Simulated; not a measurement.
# How long does CCSD(T) take for CH4BrGeNSi?

CH4BrGeNSi (SMILES N#[C][GeH]([SiH3])[Br]) has 9 atoms, and is taken here as neutral and with spin multiplicity 1. A run at the CCSD(T)/def2-SVP level (130 basis functions) needed 25 s, on 2 threads of an Intel Xeon Platinum 8259CL (Cascade Lake).

Neighbour distances include: Ge–Br 2.31 Å, Ge–Si 2.38 Å, Ge–C 1.93 Å, C–N 1.16 Å. Single points, run with an electronic-structure code. Hardware for each run: 2 threads of an Intel Xeon Platinum 8259CL (Cascade Lake).

| Method | Basis | Energy (hartree) | Correlation energy (hartree) | Wall time | Notes |
| --- | --- | --- | --- | --- | --- |
| MP2 | def2-TZVPP (256 functions) | −5032.43941 | −0.98498 | 12 s | 25 frozen orbitals |
| CCSD(T) | def2-SVP (130 functions) | −5031.54656 | −0.88828 | 25 s | 25 frozen orbitals |

No cost ratio is given, since the runs differ in settings.

Another geometry was used too. Neighbour distances include: Ge–Br 2.31 Å, Ge–Si 2.38 Å, Ge–C 1.94 Å, C–N 1.15 Å. Single point, run with an electronic-structure code. Settings: def2-SVP (130 functions); no search from other starts. r²SCAN-D4 took 2.8 s on 2 threads of an Intel Xeon Platinum 8259CL (Cascade Lake). Result: energy −5035.10709 hartree, HOMO–LUMO gap 5.24 eV.

The CCSD(T)/def2-SVP run was launched with `dft run input.yaml --threads 2 --pin off --max-ram 5220MiB --events-out events.jsonl --progress --plain --runs-dir runs`.

Each time is the wall time of a single run on a shared host, where other jobs can slow it. The times of the program are those of a development build of December 2026. Unless noted, its times include a search for a lower state from other starts. The results hold for the settings shown, and need not be converged.
